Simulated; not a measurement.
# C3H8Cl2InN: results and run times by method

C3H8Cl2InN has 15 atoms, and is taken here with a charge of +1 and with spin multiplicity 2. A run at the CCSD(T)/def2-TZVPP level (370 basis functions) needed 6.6 min, on one NVIDIA H100 GPU and 2 threads of an AMD EPYC 7R13 (Zen 3). Every run below took under ten minutes.

Neighbour distances include: In–Cl 2.31 to 2.32 Å, In–N 2.00 Å, C–N 1.46 Å, C–C 1.52 Å. Single points, run with an electronic-structure code. Settings: unrestricted; core potential. Each run used one NVIDIA H100 GPU and 2 threads of an AMD EPYC 7R13 (Zen 3).

| Method | Basis | Energy (hartree) | Correlation energy (hartree) | Wall time | Notes |
| --- | --- | --- | --- | --- | --- |
| PBE-D4 | def2-TZVPP (370 functions) | −1283.71342 | – | 18 s |  |
| r²SCAN-D4 | def2-TZVPP (370 functions) | −1284.22051 | – | 20 s |  |
| B3LYP-D4 | def2-TZVPP (370 functions) | −1284.42544 | – | 18 s |  |
| PBE0-D4 | def2-TZVPP (370 functions) | −1283.80467 | – | 14 s |  |
| ωB97M-V | def2-TZVPP (370 functions) | −1284.11634 | – | 17 s |  |
| B2PLYP | def2-TZVPP (370 functions) | −1283.67024 | – | 15 s | 18 frozen orbitals |
| MP2 | def2-QZVPP (690 functions) | −1282.49104 | −1.60817 | 21 s | 18 frozen orbitals |
| CCSD(T) | def2-TZVPP (370 functions) | −1282.31116 | −1.46368 | 6.6 min | 18 frozen orbitals |

No ratio to PBE-D4/def2-TZVPP is drawn for the higher levels, because of different settings or searches for a lower state.

The CCSD(T)/def2-TZVPP run was launched with `dft run in.yaml --threads 2 --pin off --events-out ev --progress --plain --max-ram 32768MiB --backend cuda --devices 0, --max-vram 18GiB`.

Times are wall-clock times, each measured once on a shared host, where other jobs can slow it. Other jobs may have used the GPU too. The times of the program are those of a development build of December 2026. Unless noted, its times include a search for a lower state from other starts. Results belong to these settings; their convergence is not shown here.
